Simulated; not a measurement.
# Si2H4OF at 2 levels of theory: results, times and hardware

Si2H4OF (SMILES F[SiH2]O[SiH2+]) has 8 atoms, and is taken here with a charge of +1 and with spin multiplicity 3, which need not be its ground state. A run at the PBE0/def2-TZVPD level (202 basis functions) took 20 s, on 2 threads of an Intel Xeon Platinum 8259CL (Cascade Lake).

Neighbour distances: Si–F 1.61 Å, Si–O 1.58 to 1.74 Å, Si–H 1.47 Å. Single point, computed with an electronic-structure code. Settings: def2-TZVPD (202 functions); unrestricted. PBE0 took 20 s on 2 threads of an Intel Xeon Platinum 8259CL (Cascade Lake). Result: energy −755.77446 hartree.

Another geometry was used too. Neighbour distances: Si–F 1.59 Å, Si–O 1.55 to 1.74 Å, Si–H 1.44 to 1.45 Å. Single point, computed with an electronic-structure code. Settings: def2-SVP (84 functions); unrestricted; no search from other starts. r²SCAN-D4 took 2.2 s on 2 threads of an Intel Xeon Platinum 8259CL (Cascade Lake). Result: energy −755.64764 hartree.

The PBE0/def2-TZVPD run was launched with `dft run input.yaml --threads 2 --pin off --max-ram 4350MiB --events-out events.jsonl --progress --plain --runs-dir runs`.

Each time is the wall time of a single run on a host shared with other jobs, which makes it rough. The program was a development build of December 2026, and later builds may differ in speed. Unless noted, its times include a search for a lower state from other starts. The results hold for the settings shown, and need not be converged.
